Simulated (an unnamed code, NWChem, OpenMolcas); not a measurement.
# What PBE and CCSD(T) cost for Si2H5O

Si2H5O has 8 atoms, and is taken here with a charge of −1 and with spin multiplicity 1. A run at the CCSD(T)/def2-SVPD level (111 basis functions) took 3.2 min in OpenMolcas, on 1 thread of an Intel Xeon 6975P-C (Granite Rapids).

Neighbour distances: Si–Si 2.34 Å, Si–O 1.66 Å, Si–H 1.49 Å, O–H 0.96 Å. Single points, computed with OpenMolcas 26.06. Settings: def2-SVPD (111 functions). Hardware for each run: 1 thread of an Intel Xeon 6975P-C (Granite Rapids).

| Method | Energy (hartree) | Correlation energy (hartree) | HOMO–LUMO gap (eV) | Wall time | Notes |
| --- | --- | --- | --- | --- | --- |
| BLYP | −656.95623 | – | 1.40 | 40 s |  |
| PBE | −656.60132 | – | 1.48 | 39 s |  |
| M06-L | −656.97363 | – | 2.25 | 54 s |  |
| r²SCAN | −656.89485 | – | 2.02 | 52 s |  |
| HF | −655.38422 | – | 6.62 | 12 s |  |
| B3LYP | −657.03480 | – | 2.59 | 37 s |  |
| M06-2X | −656.91450 | – | 4.25 | 50 s |  |
| PBE0 | −656.66043 | – | 2.99 | 36 s |  |
| B2PLYP | −656.66324 | – | – | 35 s | 11 frozen orbitals |
| MP2 | −655.80862 | −0.42440 | – | 12 s | 11 frozen orbitals |
| CCSD(T) | −655.86955 | −0.48533 | – | 3.2 min | 11 frozen orbitals; Cholesky decomposition |

At the same numerical settings on the same kind of machine, PBE0 took about as long as PBE, B2PLYP about 0.89 times as long and MP2 about 0.32 times as long. A ratio under one can come from fewer iterations or a quieter host. No ratio to PBE is drawn for CCSD(T), since the runs differ in settings. The highest filled level lies above zero in at least one run, where the extra charge is then held only by the finite basis.

The geometry is the same as above. Single points, computed with the unnamed code. Settings: def2-SVPD (111 functions). Hardware for each run: 1 thread of an Arm Neoverse V2.

| Method | Energy (hartree) | Correlation energy (hartree) | HOMO–LUMO gap (eV) | Notes |
| --- | --- | --- | --- | --- |
| PBE | −656.60132 | – | 1.48 |  |
| r²SCAN | −656.89483 | – | 2.02 |  |
| HF | −655.38422 | – | 6.62 |  |
| B3LYP | −657.03480 | – | 2.59 |  |
| MP2 | −655.80862 | −0.42440 | – | 11 frozen orbitals |
| CCSD(T) | −655.86955 | −0.48533 | – | 11 frozen orbitals |

The highest filled level lies above zero in at least one run, where the extra charge is then held only by the finite basis. MP2 gives 87 % of the correlation energy of CCSD(T).

The geometry is the same as above. Single points, computed with NWChem 7.3.0. Settings: def2-SVPD (111 functions). Each run used 1 thread of an Intel Xeon Platinum 8488C (Sapphire Rapids).

| Method | Energy (hartree) | Correlation energy (hartree) | HOMO–LUMO gap (eV) | Notes |
| --- | --- | --- | --- | --- |
| PBE | −656.60133 | – | 1.48 |  |
| HF | −655.38422 | – | 6.62 |  |
| PBE0 | −656.66043 | – | 2.99 |  |
| MP2 | −655.80862 | −0.42440 | – | 11 frozen orbitals |
| CCSD(T) | −655.86955 | −0.48533 | – | 11 frozen orbitals |

The highest filled level lies above zero in at least one run, where the extra charge is then held only by the finite basis. MP2 gives 87 % of the correlation energy of CCSD(T).

The CCSD(T) (OpenMolcas) run was launched with `pymolcas mol.inp > mol.log`.

Each time is the wall time of a single run on a shared host, where other jobs can slow it. The results hold for the settings shown, and need not be converged.
